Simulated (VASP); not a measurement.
# BeTe (F-43m) in VASP: notebook

Runs on BeTe. Level: LDA. Tasks: elastic constants, phonons.

Program: VASP 6.6.1. These are calculated values, not measurements. Logs are shortened: lines on timing, memory, paths and dates and some standing lists are left out, and cuts for length are marked.

## Step 1: The structure

The structure is cubic, space group F-43m (No. 216). Conventional cell: a = 5.540 Å, b = 5.540 Å, c = 5.540 Å, α = 90.00°, β = 90.00°, γ = 90.00°. Te (site symmetry -43m) is surrounded by 4 Be at 2.40 Å. Be (site symmetry -43m) has 4 Te at 2.40 Å as nearest neighbours.

## Step 2: Elastic constants, LDA

The input, INCAR:

```
PREC = Accurate
ENCUT = 600
EDIFF = 1E-8
ISMEAR = 0
SIGMA = 0.01
LREAL = F
LASPH = T
NELM = 100
ALGO = Normal
ISIF = 3
LWAVE = F
LCHARG = F
NBANDS = 11
IBRION = 6
NFREE = 2
POTIM = 0.015
NSW = 1
```

The input, KPOINTS:

```
regular mesh
0
Gamma
  7 7 7
```

The input, POSCAR:

```
BeTe
1.0
    0.0000000000      2.7700000000      2.7700000000
    2.7700000000      0.0000000000      2.7700000000
    2.7700000000      2.7700000000      0.0000000000
Te Be
1 1
Direct
    0.7500000000      0.7500000000      0.7500000000
    0.0000000000      0.0000000000      0.0000000000
```

Potentials or basis: VASP PAW LDA potentials, release 64 (Te, Be).

Launch:

```console
$ cat potpaw_LDA.64/Te/POTCAR potpaw_LDA.64/Be/POTCAR > POTCAR
$ mpirun -np 1 vasp_std > vasp.out
```

OUTCAR:

```text
PREC = Accurate
   ENCUT = 600
   EDIFF = 1E-8
   ISMEAR = 0
   LREAL = F
   LASPH = T
   NELM = 100
   ISIF = 3
   IBRION = 6
   NFREE = 2
   POTIM = 0.015
   NSW = 1

 ion  position               nearest neighbor table
   1  0.750  0.750  0.750-   2 2.40   2 2.40   2 2.40   2 2.40
   2  0.000  0.000  0.000-   1 2.40   1 2.40   1 2.40   1 2.40

  LATTYP: Found a face centered cubic cell.
 ALAT       =     5.5400000000

  Lattice vectors:

 A1 = (   0.0000000000,   2.7700000000,   2.7700000000)
 A2 = (   2.7700000000,   0.0000000000,   2.7700000000)
 A3 = (   2.7700000000,   2.7700000000,   0.0000000000)

Analysis of symmetry for initial positions (statically):
=====================================================================
 Subroutine PRICEL returns:
 Original cell was already a primitive cell.

 Routine SETGRP: Setting up the symmetry group for a
 face centered cubic supercell.

 Subroutine GETGRP returns: Found 24 space group operations
 (whereof 24 operations were pure point group operations)
 out of a pool of 48 trial point group operations.

The static configuration has the point symmetry T_d .

Analysis of symmetry for dynamics (positions and initial velocities):
=====================================================================
 Subroutine PRICEL returns:
 Original cell was already a primitive cell.

 Routine SETGRP: Setting up the symmetry group for a
 face centered cubic supercell.

 Subroutine GETGRP returns: Found 24 space group operations
 (whereof 24 operations were pure point group operations)
 out of a pool of 48 trial point group operations.

The dynamic configuration has the point symmetry T_d .

 Subroutine INISYM returns: Found 24 space group operations
 (whereof 24 operations are pure point group operations),
 and found     1 'primitive' translations

----------------------------------------------------------------------------------------

                                     Primitive cell

  volume of cell :      42.5079

  direct lattice vectors                    reciprocal lattice vectors
     0.000000000  2.770000000  2.770000000    -0.180505415  0.180505415  0.180505415
     2.770000000  0.000000000  2.770000000     0.180505415 -0.180505415  0.180505415
     2.770000000  2.770000000  0.000000000     0.180505415  0.180505415 -0.180505415

  length of vectors
     3.917371568  3.917371568  3.917371568     0.312644550  0.312644550  0.312644550

  position of ions in fractional coordinates (direct lattice)
     0.750000000  0.750000000  0.750000000
     0.000000000  0.000000000  0.000000000

  ion indices of the primitive-cell ions
   primitive index   ion index
                 1           1
                 2           2

----------------------------------------------------------------------------------------

 KPOINTS: regular mesh

Automatic generation of k-mesh.
 Grid dimensions read from file:
 generate k-points for:    7    7    7

 Generating k-lattice:

  Cartesian coordinates                     Fractional coordinates (reciprocal lattice)
    -0.025786488  0.025786488  0.025786488     0.142857143  0.000000000  0.000000000
     0.025786488 -0.025786488  0.025786488     0.000000000  0.142857143  0.000000000
     0.025786488  0.025786488 -0.025786488     0.000000000  0.000000000  0.142857143

  Length of vectors
     0.044663507  0.044663507  0.044663507

[... 105 lines left out ...]
  -------------------------------------------------------------------------------------
  Total        0.2121686      0.2121686      0.2121686     -0.0000000      0.0000000     -0.0000000
  in kB        7.9969131      7.9969131      7.9969131     -0.0000000      0.0000000     -0.0000000
  external PRESSURE =       7.9969131 kB  Pullay stress =       0.0000000 kB
[... 89 lines left out ...]
  FREE ENERGIE OF THE ION-ELECTRON SYSTEM (eV)
  ---------------------------------------------------
  free  energy   TOTEN  =        -8.7174151287 eV

  energy  without entropy=       -8.7174151287  energy(sigma->0) =       -8.71741513

[... ionic steps 4 to 14 ...]

--------------------------------------- Ionic step       15  -------------------------------------------

 number of electron       8.0000000 magnetization

------------------------ aborting loop because EDIFF is reached ----------------------------------------
[... 67 lines left out ...]
--------------------------------------- Ionic step       17  -------------------------------------------

 number of electron       8.0000000 magnetization

 Free energy of the ion-electron system (eV)
  ---------------------------------------------------
  ext. energy  EPLUGINS =         0.00000000
  ---------------------------------------------------
  free energy    TOTEN  =        -8.72306190 eV

  energy without entropy =       -8.72306190  energy(sigma->0) =       -8.72306190

 E-fermi :   5.6300     XC(G=0):  -9.4618

 val. band max:        5.5596327868   @ k =   0.0000   0.0000   0.0000
 cond. band min:       7.3341393418   @ k =   0.0000   0.4286   0.4286
 fundamental gap:      1.7745065550
 Fermi energy:         5.6299622779

 k-point     1 :       0.0000    0.0000    0.0000
  band No.  band energies     occupation
      1      -7.1400      2.00000
      2       5.4634      2.00000
      3       5.5126      2.00000
      4       5.5596      2.00000
      5       9.0222      0.00000
      6       9.0529      0.00000
      7       9.0861      0.00000
      8       9.6028      0.00000
      9      13.7662      0.00000
     10      15.8515      0.00000
     11      15.8516      0.00000
[... 309 lines left out ...]
 k-point    24 :       0.0000    0.1429    0.1429
  band No.  band energies     occupation
      1      -6.8667      2.00000
      2       4.1322      2.00000
      3       4.5954      2.00000
      4       4.6608      2.00000
      5       8.5541      0.00000
      6      10.3120      0.00000
      7      10.3474      0.00000
      8      10.7092      0.00000
      9      13.4324      0.00000
     10      14.8333      0.00000
     11      16.1714      0.00000

 [... further k-points ...]

------------------------ aborting loop because EDIFF is reached ----------------------------------------

  FORCE on cell =-STRESS in cart. coord.  units (eV):
  Direction    XX          YY          ZZ          XY          YZ          ZX
  --------------------------------------------------------------------------------------
  -------------------------------------------------------------------------------------
  Total        0.2129095      0.2146367      0.2146367      0.0000000      0.0834018      0.0000000
  in kB        8.0248406      8.0899394      8.0899394      0.0000000      3.1435220      0.0000000
  external PRESSURE =       8.0682398 kB  Pullay stress =       0.0000000 kB
[... 17 lines left out ...]
  FREE ENERGIE OF THE ION-ELECTRON SYSTEM (eV)
  ---------------------------------------------------
  free  energy   TOTEN  =        -8.7230618966 eV

  energy  without entropy=       -8.7230618966  energy(sigma->0) =       -8.72306190

 INTERNAL STRAIN TENSORS FROM STRAINED CELLS
 ============================================

 INTERNAL STRAIN TENSOR FOR ION    1 for displacements in x,y,z  (eV/Angst):
          X           Y           Z          XY          YZ          ZX
  --------------------------------------------------------------------------------
  x    -0.00000    -0.00000    -0.00000     0.00000     5.55665     0.00000
  y     0.00000     0.00000    -0.00000     0.00000    -0.00000     5.55661
  z    -0.00000    -0.00000    -0.00000     5.55596    -0.00000     0.00000

 INTERNAL STRAIN TENSORS FROM DISPLACED ATOMS
 ============================================

 INTERNAL STRAIN TENSOR FOR ION    1 for displacements in x,y,z  (eV/Angst):
          X           Y           Z          XY          YZ          ZX
  --------------------------------------------------------------------------------
  x     0.00000     0.00000     0.00000     0.00000     5.55581     0.00000
  y     0.00000     0.00000     0.00000     0.00000     0.00000     5.55581
  z     0.00000     0.00000     0.00000     5.55581     0.00000     0.00000

 INTERNAL STRAIN TENSOR FOR ION    2 for displacements in x,y,z  (eV/Angst):
          X           Y           Z          XY          YZ          ZX
  --------------------------------------------------------------------------------
  x     0.00000     0.00000     0.00000     0.00000    -5.55703     0.00000
  y     0.00000     0.00000     0.00000     0.00000     0.00000    -5.55703
  z     0.00000     0.00000     0.00000    -5.55703     0.00000     0.00000

 Eigenvectors and eigenvalues of the dynamical matrix
 ----------------------------------------------------

   1 f  =   14.660325 THz    92.113536 2PiTHz  489.015790 cm-1    60.630203 meV
             X         Y         Z           dx          dy          dz
      4.155000  4.155000  4.155000     0.093234    0.239356    0.000000
      0.000000  0.000000  0.000000    -0.350777   -0.900540    0.000000
[... 21 lines left out ...]
   6 f/i=    0.000273 THz     0.001716 2PiTHz    0.009110 cm-1     0.001129 meV
             X         Y         Z           dx          dy          dz
      4.155000  4.155000  4.155000     0.035768    0.242088    0.934949
      0.000000  0.000000  0.000000     0.009507    0.064345    0.248502

--------------------------------------------------------------------------------------------------------

 ELASTIC MODULI CONTR FROM IONIC RELAXATION (kBar)
 Direction    XX          YY          ZZ          XY          YZ          ZX
 --------------------------------------------------------------------------------
 XX           0.0000      0.0000      0.0000      0.0000      0.0000      0.0000
 YY           0.0000      0.0000      0.0000      0.0000      0.0000      0.0000
 ZZ           0.0000      0.0000      0.0000      0.0000      0.0000      0.0000
 XY           0.0000      0.0000      0.0000   -157.1773     -0.0000      0.0000
 YZ           0.0000      0.0000      0.0000     -0.0000   -157.1773      0.0000
 ZX           0.0000      0.0000      0.0000      0.0000      0.0000   -157.1773
 --------------------------------------------------------------------------------

 TOTAL ELASTIC MODULI (kBar)
 Direction    XX          YY          ZZ          XY          YZ          ZX
 --------------------------------------------------------------------------------
 XX        1082.1129    451.5103    451.5103      0.0000      0.0000      0.0000
 YY         451.5103   1082.1129    451.5103      0.0000     -0.0000      0.0000
 ZZ         451.5103    451.5103   1082.1129     -0.0000      0.0000     -0.0000
 XY           0.0000      0.0000     -0.0000    540.7935     -0.0000      0.0000
 YZ           0.0000     -0.0000      0.0000     -0.0000    540.7935      0.0000
 ZX           0.0000      0.0000     -0.0000      0.0000      0.0000    540.7935
 --------------------------------------------------------------------------------
```

Run time: 3.6 min. Hardware: 1 thread of Intel Xeon 6975P-C, shared host; peak memory 0.23 GiB.

What came out:

- Elastic constants C11, C12, C44: 109, 46, 54 GPa
- Voigt bulk modulus: 67 GPa
- Highest phonon frequency at Γ, LO-TO splitting left out: 489 cm⁻¹

Phonon frequencies in cm⁻¹ (negative: imaginary):
```
              q point        frequencies
(0.000, 0.000, 0.000)  0 0 0 489 489 489
```

Elastic tensor in Voigt notation (GPa, in the Cartesian axes of the cell as first typed):
```
109  46  46   0   0   0
 46 109  46   0   0   0
 46  46 109   0   0   0
  0   0   0  54   0   0
  0   0   0   0  54   0
  0   0   0   0   0  54
```

Clamped-ion elastic tensor (GPa):
```
109  46  46   0   0   0
 46 109  46   0   0   0
 46  46 109   0   0   0
  0   0   0  70   0   0
  0   0   0   0  70   0
  0   0   0   0   0  70
```

Note on the elastic constants: the cell is under a pressure of 0.80 GPa, the mean of the first three numbers on OUTCAR's first "in kB" line. By convention, VASP's IBRION = 6 tables give the curvature of the energy in logarithmic strain, while the moduli and stability follow from the slopes of stress against strain. In a stressed cell the two differ by the pressure in the nine constants of the upper-left block (C11, C12, …, C33). So 0.80 GPa was added to those nine, and the others, such as C44, are unchanged. That makes C11 109 GPa in place of 108, and the Voigt bulk modulus 67 GPa in place of 66. The table in the OUTCAR excerpt is as VASP printed it.

Spin-orbit coupling is left out, which matters for the levels of Te.

## Step 3: Phonons, LDA

The input, INCAR:

```
ALGO = Normal
EDIFF = 1E-8
ENCUT = 520
GGA = CA
IBRION = 8
ISIF = 2
ISMEAR = -1
LASPH = True
LCHARG = False
LREAL = False
LWAVE = False
NBANDS = 11
NELM = 80
NSW = 1
PREC = Accurate
SIGMA = 0.05
```

The input, KPOINTS:

```
k-points
0
Gamma
  6 6 6
```

POSCAR is that of step 2.

Potentials or basis: VASP PAW LDA potentials, release 64 (Te, Be).

Launch:

```console
$ cat potpaw_LDA.64/Te/POTCAR potpaw_LDA.64/Be/POTCAR > POTCAR
$ mpirun -np 1 vasp_std > vasp.out
```

OUTCAR:

```text
EDIFF = 1E-8
   ENCUT = 520
   GGA = CA
   IBRION = 8
   ISIF = 2
   ISMEAR = -1
   LASPH = True
   LREAL = False
   NELM = 80
   NSW = 1
   PREC = Accurate

 ion  position               nearest neighbor table
   1  0.750  0.750  0.750-   2 2.40   2 2.40   2 2.40   2 2.40
   2  0.000  0.000  0.000-   1 2.40   1 2.40   1 2.40   1 2.40

  LATTYP: Found a face centered cubic cell.
 ALAT       =     5.5400000000

  Lattice vectors:

 A1 = (   0.0000000000,   2.7700000000,   2.7700000000)
 A2 = (   2.7700000000,   0.0000000000,   2.7700000000)
 A3 = (   2.7700000000,   2.7700000000,   0.0000000000)

Analysis of symmetry for initial positions (statically):
=====================================================================
 Subroutine PRICEL returns:
 Original cell was already a primitive cell.

 Routine SETGRP: Setting up the symmetry group for a
 face centered cubic supercell.

[... 442 lines left out ...]

 INTERNAL STRAIN TENSOR  FOR ION    2  DIRECTION 1   (eV/Angst):
 -----------------------------------------------------------------------------
     0.01101  0.00000  0.00000
     0.00000 -0.00616 -5.46708
     0.00000 -5.46708 -0.00616

 INTERNAL STRAIN TENSOR FOR ION    2 for displacements in x,y,z  (eV/Angst):
          X           Y           Z          XY          YZ          ZX
  --------------------------------------------------------------------------------
  x     0.00000     0.00000     0.00000     0.00000    -5.46708     0.00000
  y     0.00000    -0.00000     0.00000     0.00000     0.00000    -5.46708
  z     0.00000     0.00000     0.00000    -5.46708     0.00000     0.00000

 SECOND DERIVATIVES (NOT SYMMETRIZED)
 ------------------------------------
               1X          1Y          1Z          2X          2Y          2Z
  1X    -7.414147    0.000000    0.000000    7.414147    0.000000    0.000000
  1Y     0.000000   -7.414147    0.000000    0.000000    7.414147    0.000000
  1Z     0.000000    0.000000   -7.414147    0.000000    0.000000    7.414147
  2X     7.417814    0.000000    0.000000   -7.417814    0.000000    0.000000
  2Y     0.000000    7.417814    0.000000    0.000000   -7.417814    0.000000
  2Z     0.000000    0.000000    7.417814    0.000000    0.000000   -7.417814

 Eigenvectors and eigenvalues of the dynamical matrix
 ----------------------------------------------------

   1 f  =   14.674645 THz    92.203513 2PiTHz  489.493462 cm-1    60.689427 meV
             X         Y         Z           dx          dy          dz
      4.155000  4.155000  4.155000     0.000000    0.000000   -0.256796
      0.000000  0.000000  0.000000     0.000000   -0.000000    0.966466
[... 21 lines left out ...]
   6 f/i=    0.000900 THz     0.005658 2PiTHz    0.030036 cm-1     0.003724 meV
             X         Y         Z           dx          dy          dz
      4.155000  4.155000  4.155000    -0.373627    0.889887   -0.050591
      0.000000  0.000000  0.000000    -0.099275    0.236449   -0.013442

--------------------------------------------------------------------------------------------------------

 ELASTIC MODULI CONTR FROM IONIC RELAXATION (kBar)
 Direction    XX          YY          ZZ          XY          YZ          ZX
 --------------------------------------------------------------------------------
 XX          -0.0000      0.0000      0.0000      0.0000      0.0000      0.0000
 YY           0.0000     -0.0000      0.0000      0.0000      0.0000     -0.0000
 ZZ           0.0000      0.0000     -0.0000      0.0000      0.0000      0.0000
 XY           0.0000      0.0000      0.0000   -144.7858      0.0000      0.0000
 YZ           0.0000      0.0000      0.0000      0.0000   -144.7858      0.0000
 ZX           0.0000     -0.0000      0.0000      0.0000      0.0000   -144.7858
 --------------------------------------------------------------------------------
```

Run time: 2.3 min. Hardware: 1 thread of Intel Xeon 8259CL, shared host; peak memory 0.18 GiB.

What came out:

```yaml
Highest_phonon_frequency_at_Γ_LO-TO_splitting_left_out: 489 cm⁻¹
```

Phonon frequencies in cm⁻¹ (negative: imaginary):
```
              q point        frequencies
(0.000, 0.000, 0.000)  0 0 0 489 489 489
```
